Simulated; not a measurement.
# Timings for CH3F3NV: r²SCAN and ωB97X

CH3F3NV (SMILES C[N]=[V]([F])([F])[F]) has 9 atoms, and is taken here as neutral and with spin multiplicity 3, which need not be its ground state. A run at the ωB97X/def2-SVP level (116 basis functions) took 4.1 min, on 8 threads of an Arm Neoverse V2.

Neighbour distances: V–F 1.73 Å, V–N 1.59 Å, C–N 1.41 Å, C–H 1.09 Å. Single point with forces, run with an electronic-structure code. Settings: def2-SVP (116 functions); restricted open-shell; scalar-relativistic. ωB97X took 4.1 min on 8 threads of an Arm Neoverse V2. Result: energy −1342.45563 hartree, dipole 5.10 D.

Another geometry was used too. Neighbour distances: V–F 1.66 Å, V–N 1.60 Å, C–N 1.39 Å, C–H 1.10 Å. Single point, computed with an electronic-structure code. Settings: def2-SVP (116 functions); unrestricted; no search from other starts. r²SCAN-D4 took 11 s on 2 threads of an Intel Xeon Platinum 8375C (Ice Lake). Result: energy −1337.64068 hartree.

The ωB97X run was launched with `dft run in.yaml --threads 8 --pin off --events-out ev --progress --plain --max-ram 18278MiB`.

Times are wall-clock times, each measured once on a host shared with other jobs, which makes it rough. The times of the program are those of a development build of December 2026. Unless noted, its times include a search for a lower state from other starts. The results hold for the settings shown, and need not be converged.
